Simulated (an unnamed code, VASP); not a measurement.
# The cost of calculations on Cs15Br16

The system is a supercell of composition Cs15Br16 with a charge of −1 per cell. A run at the PBE0 level (31 atoms, 1×1×1 k mesh) took 5.5 min in VASP, on one NVIDIA H100 GPU and 1 MPI rank on an AMD EPYC 7R13 (Zen 3).

Cell: 31 atoms, edges of 12.463 Å, angles of 109.5°, 48.07 Å³ per atom. Single point with forces, stress and fields on a grid, run with VASP 6.6.1. Settings: plane waves to 520 eV with PAW (Br, Cs_sv); a 1×1×1 k mesh; no spin polarisation. PBE0 (PRECFOCK = Fast) took 5.5 min on one NVIDIA H100 GPU and 1 MPI rank on an AMD EPYC 7R13 (Zen 3). Result: largest force 0.072 eV/Å.

The time of PBE0 includes a first step with PBE, which took 68 s.

Another structure of this composition, at the start: 31 atoms, edges of 12.235 Å, angles of 60°, 41.77 Å³ per atom. Relaxation of the atoms, computed with the unnamed code. Further output: populations, fields on a grid and field gradients. Settings: plane waves to 420 eV with PAW; a 2×2×2 k mesh; no spin polarisation; PBE. Result: gap 4.36 eV.

Each step of the PBE0 run was launched with `mpirun -np 1 vasp_gam > vasp.out`.

Times are wall-clock times, each measured once on a shared host, where other jobs can slow it. Other jobs may have used the GPU too. Gaps lie between the cell's highest filled and lowest empty level on the k mesh. Results belong to these settings; their convergence is not shown here.
